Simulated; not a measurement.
Timings for VMo17S36: PBE, HSE06 and more

The system is a supercell of composition VMo17S36 with a charge of +1 per cell. A run at the HSE06 level (54 atoms, 1×1×1 shifted k mesh) needed 20 s, on one NVIDIA H100 GPU and 2 threads of an AMD EPYC 7R13 (Zen 3), building on an earlier run.

Cell: 54 atoms, edges of 9.367, 9.367 and 12.083 Å, angles of 90°, 90° and 120°, 17.00 Å³ per atom. Single points with forces, computed with an electronic-structure code. Settings: a 1×1×1 shifted k mesh; no spin polarisation. Each one ran with one NVIDIA H100 GPU and 2 threads of an AMD EPYC 7R13 (Zen 3).

Method  Basis                         Gap (eV)  Largest force (eV/Å)  Wall time  Notes
PBE     PAW (an earlier set), 550 eV  0.24      0.018                 4.4 s
r²SCAN  PAW (an earlier set), 500 eV  0.27      0.215                 5.5 s
HSE06   PAW (an earlier set), 420 eV  –         0.572                 20 s       started from an earlier run; also populations and analysis of states

No ratio to PBE is drawn for r²SCAN or HSE06, since the runs differ in settings. At one k point in this cell, the results of HSE06 may be off.

Each time is the wall time of a single run on a host shared with other jobs, which makes it rough. Other jobs may have used the GPU too. The program was a development build of December 2026, and later builds may differ in speed. Gaps lie between the cell's highest filled and lowest empty level on the k mesh. The 1×1×1 mesh is coarse, and a denser one would cost more. The results hold for the settings shown, and need not be converged.
